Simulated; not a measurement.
# What PBE and HSE06 cost for LaSn31O64

The system is a supercell of composition LaSn31O64. A run at the HSE06 level (96 atoms, 1×1×1 k mesh) took 65 s, on one NVIDIA H100 GPU and 4 threads of an AMD EPYC 7R13 (Zen 3), building on an earlier run. Every run below took under five minutes.

Cell: 96 atoms, edges of 11.626, 11.626 and 13.654 Å, angles of 54°, 54° and 71.9°, 12.58 Å³ per atom. Single points with forces, run with an electronic-structure code. Settings: a 1×1×1 k mesh; spin-polarised; total moment held. Hardware for each run: one NVIDIA H100 GPU and 4 threads of an AMD EPYC 7R13 (Zen 3).

| Method | Basis | Gap (eV) | Largest force (eV/Å) | Net moment (μB) | Wall time | Notes |
| --- | --- | --- | --- | --- | --- | --- |
| PBE | PAW (an earlier set), 420 eV | 0.06 | 0.007 | 1.00 | 7.8 s | started from an earlier run |
| r²SCAN | PAW (an earlier set), 500 eV | 0.09 | 0.431 | 1.00 | 8.6 s |  |
| HSE06 | PAW (an earlier set), 420 eV | 0.33 | 0.462 | 1.00 | 65 s | started from an earlier run; also populations, field gradients and analysis of states |

No ratio to PBE is drawn for r²SCAN or HSE06, since the runs differ in settings. The gap is 0.27 eV wider with HSE06 than with PBE. At one k point in this cell, the results of HSE06 may be off.

Times are wall-clock times, each measured once on a shared host, where other jobs can slow it. Other jobs may have used the GPU too. The times of the program are those of a development build of December 2026. With spin, its times can include a search for a lower state. Gaps lie between the cell's highest filled and lowest empty level on the k mesh. Results belong to these settings; their convergence is not shown here.
